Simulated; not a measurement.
# How long does HSE06 take for Cs8CuSn7I24?

The system is a supercell of composition Cs8CuSn7I24. A run at the HSE06 level (40 atoms, 1×1×1 shifted k mesh) needed 62 s, on one NVIDIA GB200 GPU and 8 threads of an Arm Neoverse V2. Every run below took under five minutes.

Cell: 40 atoms, edges of 12.314 Å, angles of 90°, 46.69 Å³ per atom. Single points with forces, populations and analysis of states, computed with an electronic-structure code. Settings: a 1×1×1 shifted k mesh; spin-polarised; symmetry off. Each one ran with one NVIDIA GB200 GPU and 8 threads of an Arm Neoverse V2.
- r²SCAN (plane waves to 500 eV with PAW): 8.5 s; gap 0.16 eV, largest force 0.129 eV/Å, net moment 1.00 μB
- HSE06 (plane waves to 420 eV with PAW): 62 s; largest force 0.121 eV/Å

No ratio is drawn from the two times, since the runs differ in settings. At one k point in this cell, the results of HSE06 may be off.

The HSE06 run was launched with `dft run in.yaml --threads 8 --pin off --max-ram 118750MiB --runs-dir r --events-out ev --progress --plain --backend cuda --devices 0, --max-vram 170GiB`.

Times are wall-clock times, each measured once on a host shared with other jobs, which makes it rough. Other jobs may have used the GPU too. The times of the program are those of a development build of December 2026. With spin, its times can include a search for a lower state. Gaps lie between the cell's highest filled and lowest empty level on the k mesh. Results belong to these settings; their convergence is not shown here.
